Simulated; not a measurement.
Al2P2: results and run times by method

Al2P2 has 4 atoms, and is taken here as neutral and with spin multiplicity 3, which need not be its ground state. A run at the CCSD(T)/def2-TZVPP level (168 basis functions) needed 12 s, on 4 threads of an Intel Xeon 6975P-C (Granite Rapids), building on an earlier run. Every run below took under a minute.

Neighbour distances: P–P 2.32 Å, Al–P 2.36 Å. Single points, run with an electronic-structure code. Settings: unrestricted; no search from other starts; started from an earlier run. Each one ran with 4 threads of an Intel Xeon 6975P-C (Granite Rapids).

Method     Basis                       Energy (hartree)  Correlation energy (hartree)  Wall time  Notes
PBE-D4     def2-TZVP (148 functions)   −1167.02757       –                             1.0 s
r²SCAN-D4  def2-TZVP (148 functions)   −1167.48800       –                             2.3 s
B3LYP-D4   def2-TZVP (148 functions)   −1167.67006       –                             1.7 s
PBE0-D4    def2-TZVP (148 functions)   −1167.11423       –                             1.4 s
ωB97X-V    def2-TZVP (148 functions)   −1167.36913       –                             3.9 s
MP2        def2-TZVP (148 functions)   −1165.72227       −0.40096                      1.4 s      20 frozen orbitals
RPA@PBE    def2-TZVP (148 functions)   −1165.97256       −0.70217                      1.6 s      20 frozen orbitals
CCSD(T)    def2-TZVPP (168 functions)  −1165.78739       −0.46584                      12 s       20 frozen orbitals

No ratio to PBE-D4/def2-TZVP is drawn for the higher levels, because of different settings or a start from an earlier run. ⟨S²⟩ of the unrestricted determinant reaches 2.17, against 2.00 for a pure spin state.

The CCSD(T)/def2-TZVPP run was launched with:
    dft run in.yaml --threads 4 --pin off --events-out ev --progress --plain --max-ram 3916MiB

Times are wall-clock times, each measured once on a host shared with other jobs, which makes it rough. The times of the program are those of a development build of December 2026. The results hold for the settings shown, and need not be converged.
